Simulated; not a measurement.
# Timings for CH5GeLi: PBE0 and CCSD(T)

CH5GeLi has 8 atoms, and is taken here as neutral and with spin multiplicity 1. A run at the CCSD(T)/def2-TZVP level (123 basis functions) needed 23 s, on 1 thread of an Arm Neoverse V1. Every run below took under a minute.

Neighbour distances include: Ge–C 2.10 Å, Li–Ge 2.36 Å, Li–C 2.22 Å, Ge–H 1.66 Å. Single points, computed with an electronic-structure code. Hardware for each run: 1 thread of an Arm Neoverse V1.

| Method | Basis | Energy (hartree) | Correlation energy (hartree) | HOMO–LUMO gap (eV) | Dipole (D) | Wall time | Notes |
| --- | --- | --- | --- | --- | --- | --- | --- |
| PBE0 | def2-TZVPD (153 functions) | −2125.31332 | – | 4.60 | 5.18 | 6.3 s | also forces |
| CCSD(T) | def2-TZVP (123 functions) | −2124.12112 | −0.52920 | – | – | 23 s | 10 frozen orbitals |

No cost ratio is given, since the runs differ in settings.

The CCSD(T)/def2-TZVP run was launched with `dft run input.yaml --threads 1 --pin off --max-ram 2610MiB --events-out events.jsonl --progress --plain --runs-dir runs`.

Times are wall-clock times, each measured once on a host shared with other jobs, which makes it rough. The times of the program are those of a development build of December 2026. Unless noted, its times include a search for a lower state from other starts. Results belong to these settings; their convergence is not shown here.
